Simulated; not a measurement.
# InH2SO: results and run times by method

InH2SO (SMILES [O-][InH][SH]) has 5 atoms, and is taken here with a charge of −1 and with spin multiplicity 1. A run at the CCSD(T)/def2-TZVPPD level (181 basis functions) finished in 85 s, on 2 threads of an Arm Neoverse V1.

Neighbour distances: In–S 2.52 Å, In–O 1.89 Å, In–H 1.74 Å, S–H 1.34 Å. Single points, computed with an electronic-structure code. Settings: def2-TZVPPD (181 functions); core potential. Each run used 2 threads of an Arm Neoverse V1.

| Method | Energy (hartree) | Correlation energy (hartree) | HOMO–LUMO gap (eV) | Wall time | Notes |
| --- | --- | --- | --- | --- | --- |
| PBE-D4 | −664.61815 | – | – | 2.5 s |  |
| r²SCAN-D4 | −664.86530 | – | – | 5.5 s |  |
| B3LYP-D4 | −664.95126 | – | – | 3.6 s |  |
| PBE0-D4 | −664.63360 | – | 4.41 | 3.4 s |  |
| ωB97M-V | −664.75299 | – | – | 11 s |  |
| CCSD(T) | −663.61246 | −0.78854 | – | 85 s | 10 frozen orbitals |

With matching settings and hardware, r²SCAN-D4 took about 2.2 times as long as PBE-D4, ωB97M-V about 4.5 times and CCSD(T) about 35 times.

The CCSD(T) run was launched with `dft run in.yaml --threads 2 --pin off --events-out ev --progress --plain --max-ram 4352MiB`.

Each time is the wall time of a single run on a host shared with other jobs, which makes it rough. The program was a development build of December 2026, and later builds may differ in speed. Unless noted, its times include a search for a lower state from other starts. Results belong to these settings; their convergence is not shown here.
